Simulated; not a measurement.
How long does CCSD(T) take for C4H10BClSi?

C4H10BClSi (SMILES ClB1CCC[SiH2]C1) has 17 atoms, and is taken here as neutral and with spin multiplicity 1. A run at the CCSD(T)/def2-SVP level (156 basis functions) needed 30 s, on 4 threads of an Arm Neoverse V2.

Neighbour distances include: B–Cl 1.78 Å, Si–C 1.91 Å, C–C 1.54 Å, B–C 1.55 to 1.58 Å. Single points, run with an electronic-structure code. Each one ran with 4 threads of an Arm Neoverse V2.

Method   Basis                       Energy (hartree)  Correlation energy (hartree)  HOMO–LUMO gap (eV)  Dipole (D)  Wall time  Notes
PBE0     def2-SVPD (231 functions)   −932.21110        –                             7.09                2.06        6.3 s      also forces
MP2      def2-TZVPP (379 functions)  −931.66782        −1.09774                      –                   –           9.9 s      15 frozen orbitals
CCSD(T)  def2-SVP (156 functions)    −931.10845        −0.98975                      –                   –           30 s       15 frozen orbitals

No ratio to PBE0/def2-SVPD is drawn for MP2/def2-TZVPP or CCSD(T)/def2-SVP, since the runs differ in settings.

Another geometry was used too. Neighbour distances include: B–Cl 1.72 Å, Si–C 1.91 to 1.92 Å, C–C 1.53 Å, B–C 1.56 to 1.59 Å. Single point, run with an electronic-structure code. Settings: def2-SVP (156 functions); no search from other starts. r²SCAN-D4 took 2.1 s on 4 threads of an Arm Neoverse V2. Result: energy −932.52232 hartree.

The CCSD(T)/def2-SVP run was launched with:
    dft run input.yaml --threads 4 --pin off --max-ram 7830MiB --events-out events.jsonl --progress --plain --runs-dir runs

Times are wall-clock times, each measured once on a host shared with other jobs, which makes it rough. The program was a development build of December 2026, and later builds may differ in speed. Unless noted, its times include a search for a lower state from other starts. Results belong to these settings; their convergence is not shown here.
